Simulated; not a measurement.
# How long does CCSD(T) take for HS2O?

HS2O has 4 atoms, and is taken here with a charge of −1 and with spin multiplicity 1. A run at the CCSD(T)/def2-TZVPPD level (159 basis functions) took 20 s, on 2 threads of an Arm Neoverse V1. Every run below took under a minute.

Neighbour distances: S–S 2.02 Å, S–O 1.50 Å, S–H 1.38 Å. Single points, run with an electronic-structure code. Settings: def2-TZVPPD (159 functions). Each one ran with 2 threads of an Arm Neoverse V1.
- PBE-D4: 1.4 s; energy −871.90262 hartree
- r²SCAN-D4: 3.1 s; energy −872.21936 hartree
- B3LYP-D4: 2.5 s; energy −872.34749 hartree
- PBE0-D4: 2.1 s; energy −871.95236 hartree, HOMO–LUMO gap 4.39 eV
- ωB97M-V: 7.5 s; energy −872.24085 hartree
- CCSD(T) (11 frozen orbitals): 20 s; energy −871.22984 hartree, correlation energy −0.66679 hartree

At the same numerical settings on the same kind of machine, r²SCAN-D4 took about 2.2 times as long as PBE-D4, ωB97M-V about 5.4 times and CCSD(T) about 14 times.

The CCSD(T) run was launched with `dft run in.yaml --threads 2 --pin off --events-out ev --progress --plain --max-ram 4352MiB`.

Times are wall-clock times, each measured once on a shared host, where other jobs can slow it. The program was a development build of December 2026, and later builds may differ in speed. Unless noted, its times include a search for a lower state from other starts. Results belong to these settings; their convergence is not shown here.
